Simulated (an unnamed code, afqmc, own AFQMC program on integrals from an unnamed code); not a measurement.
BH3Cl at 16 levels of theory: results, times and hardware

BH3Cl has 5 atoms, and is taken here as neutral and with spin multiplicity 2. A run at the CCSDT(Q)/cc-pVDZ level (47 basis functions) finished in 40 s in the unnamed code, on 1 thread of an Arm Neoverse V1.

Neighbour distances: Cl–H 1.35 Å, B–H 1.19 Å. No bond of normal length joins BH2 and HCl, which come within 1.50 Å. The geometry need not be a minimum. Single points, computed with the unnamed code.

Method         Basis                       Energy (hartree)  Correlation energy (hartree)  Wall time  Hardware                                           Notes
PBE            cc-pVDZ (47 functions)      −486.49580        –                             2.2 s      1 thread, Arm Neoverse V1                          unrestricted
revPBE         cc-pVDZ (47 functions)      −486.64886        –                             2.0 s      1 thread, Arm Neoverse V1                          unrestricted
r²SCAN         cc-pVDZ (47 functions)      −486.68761        –                             2.7 s      1 thread, Arm Neoverse V1                          unrestricted
HF             cc-pVDZ (47 functions)      −485.82675        –                             0.61 s     1 thread, Arm Neoverse V1                          unrestricted
B3LYP          cc-pVDZ (47 functions)      −486.76216        –                             1.3 s      1 thread, Arm Neoverse V1                          unrestricted
PBE0           cc-pVDZ (47 functions)      −486.54541        –                             1.4 s      1 thread, Arm Neoverse V1                          unrestricted
ωB97M-V        cc-pVDZ (47 functions)      −486.67851        –                             5.5 s      1 thread, Arm Neoverse V1                          unrestricted
B2PLYP         cc-pVDZ (47 functions)      −486.55145        –                             1.5 s      1 thread, Arm Neoverse V1                          6 frozen orbitals; unrestricted
MP2            STO-3G (17 functions)       −480.58790        −0.04304                      0.09 s     1 thread, Arm Neoverse V1                          no frozen orbitals; restricted open-shell
RPA@PBE        cc-pVDZ (47 functions)      −486.22437        −0.41381                      2.6 s      1 thread, Arm Neoverse V1                          6 frozen orbitals; unrestricted
MRCISD+Q(3,3)  cc-pVDZ (47 functions)      −486.09005        –                             1.1 s      1 thread, Arm Neoverse V1                          frozen core; restricted open-shell
CCSD           cc-pVDZ (47 functions)      −486.08589        −0.25914                      1.7 s      1 thread, Arm Neoverse V1                          6 frozen orbitals; unrestricted
CCSD(T)        cc-pVDZ (47 functions)      −486.09065        −0.26390                      2.1 s      1 thread, Arm Neoverse V1                          6 frozen orbitals; unrestricted
CCSD(T)        def2-TZVPP (115 functions)  −486.19249        −0.34870                      19 s       1 × NVIDIA H100 + 1 thread, AMD EPYC 7R13 (Zen 3)  6 frozen orbitals; unrestricted
CCSDT(Q)       cc-pVDZ (47 functions)      −486.09177        −0.26501                      40 s       1 thread, Arm Neoverse V1                          6 frozen orbitals; unrestricted

No ratio to PBE/cc-pVDZ is drawn for the higher levels, because of different hardware or settings or searches for a lower state. CCSDT(Q)/cc-pVDZ lies 1.12 millihartree below CCSD(T)/cc-pVDZ. A busy host probably lengthened the run of CCSD(T)/def2-TZVPP.

The geometry is the same as above. Single point, run with afqmc (an in-house AFQMC program). Settings: cc-pVTZ (106 functions); unrestricted; 13 correlated electrons; integrals made beforehand. AFQMC/HF (phaseless, with the HF trial state; statistical error 0.99 millihartree) on one NVIDIA H100 GPU and 2 threads of an AMD EPYC 7R13 (Zen 3). Result: energy −486.19813 hartree.

Another geometry was used too. Neighbour distances: Cl–H 1.39 Å, B–H 1.19 Å. No bond of normal length joins BH2 and HCl, which come within 1.46 Å. The geometry need not be a minimum. Single points, computed with the unnamed code. Hardware for each run: 1 thread of an Arm Neoverse V1.

Method   Basis                   Energy (hartree)  Wall time  Notes
PBE      cc-pVDZ (47 functions)  −486.49852        2.0 s      unrestricted
full CI  STO-3G (17 functions)   −480.61311        0.99 s     6 frozen orbitals; restricted open-shell; also forces

No ratio is drawn from the two times, since the runs differ in settings.

The CCSDT(Q)/cc-pVDZ run was launched with:
    dft run in.yaml --threads 1 --pin off --events-out ev --progress --plain --max-ram 2393MiB

Each time is the wall time of a single run on a shared host, where other jobs can slow it. Other jobs may have used the GPU too. The unnamed code was a development build of December 2026, and later builds may differ in speed. Unless noted, its times include a search for a lower state from other starts. The results hold for the settings shown, and need not be converged.
